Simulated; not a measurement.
# Timings for LiN: PBE, CCSD(T) and more

LiN has 2 atoms, and is taken here with a charge of +1 and with spin multiplicity 4, which need not be its ground state. A run at the CCSD(T)/def2-QZVPP level (92 basis functions) finished in 1.2 s, on 4 threads of an Arm Neoverse V1. Every run below took under ten seconds.

Neighbour distances: Li–N 2.22 Å. Single points, run with an electronic-structure code. Settings: def2-QZVPP (92 functions); unrestricted.

| Method | Energy (hartree) | Correlation energy (hartree) | Wall time | Hardware | Notes |
| --- | --- | --- | --- | --- | --- |
| BLYP | −61.88138 | – | 1.3 s | 1 thread, Arm Neoverse V1 |  |
| PBE | −61.80144 | – | 1.1 s | 1 thread, Arm Neoverse V1 |  |
| B97M-V | −61.91953 | – | 3.3 s | 1 thread, Arm Neoverse V1 |  |
| r²SCAN | −61.87299 | – | 2.4 s | 1 thread, Arm Neoverse V1 |  |
| HF | −61.64883 | – | 0.30 s | 1 thread, Arm Neoverse V1 |  |
| B3LYP | −61.90201 | – | 1.3 s | 1 thread, Arm Neoverse V1 |  |
| PBE0 | −61.81780 | – | 1.1 s | 1 thread, Arm Neoverse V1 |  |
| ωB97M-V | −61.87940 | – | 3.9 s | 1 thread, Arm Neoverse V1 |  |
| B2PLYP | −61.85129 | – | 1.8 s | 1 thread, Arm Neoverse V1 | 2 frozen orbitals |
| CCSD(T) | −61.76917 | −0.12034 | 1.2 s | 4 threads, Arm Neoverse V1 | 2 frozen orbitals |

No ratio to PBE is drawn for the higher levels, because of different hardware or searches for a lower state.

The CCSD(T) run was launched with `dft run in.yaml --threads 4 --pin off --events-out ev --progress --plain --max-ram 9574MiB`.

Each time is the wall time of a single run on a shared host, where other jobs can slow it. The program was a development build of December 2026, and later builds may differ in speed. Unless noted, its times include a search for a lower state from other starts. Results belong to these settings; their convergence is not shown here.
